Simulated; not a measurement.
# EuIr3 at 2 levels of theory: results, times and hardware

The system is a crystal of composition EuIr3. A run at the r²SCAN level (4 atoms, 8×8×8 k mesh) took 35 s, on 2 threads of an Arm Neoverse V2.

Cell: 4 atoms, space group Pm-3m, edges of 4.074 Å, angles of 90°, 16.91 Å³ per atom. Single points with forces, stress and populations, run with an electronic-structure code. Settings: an 8×8×8 k mesh; spin-polarised. Each run used 2 threads of an Arm Neoverse V2.

| Method | Basis | Gap (eV) | Pressure (GPa) | Net moment (μB) | Wall time | Notes |
| --- | --- | --- | --- | --- | --- | --- |
| PBE | PAW, 420 eV | none | 0.0 | 5.53 | 12 s |  |
| r²SCAN | PAW, 500 eV | none | −3.0 | 5.70 | 35 s | also fields on a grid |

No ratio is drawn from the two times, since the runs differ in settings.

The r²SCAN run was launched with `dft run input.yaml --threads 2 --pin off --max-ram 2662MiB --backend cpu --events-out ev --progress --plain --runs-dir out`.

Times are wall-clock times, each measured once on a host shared with other jobs, which makes it rough. The program was a development build of December 2026, and later builds may differ in speed. With spin, its times can include a search for a lower state. Results belong to these settings; their convergence is not shown here.
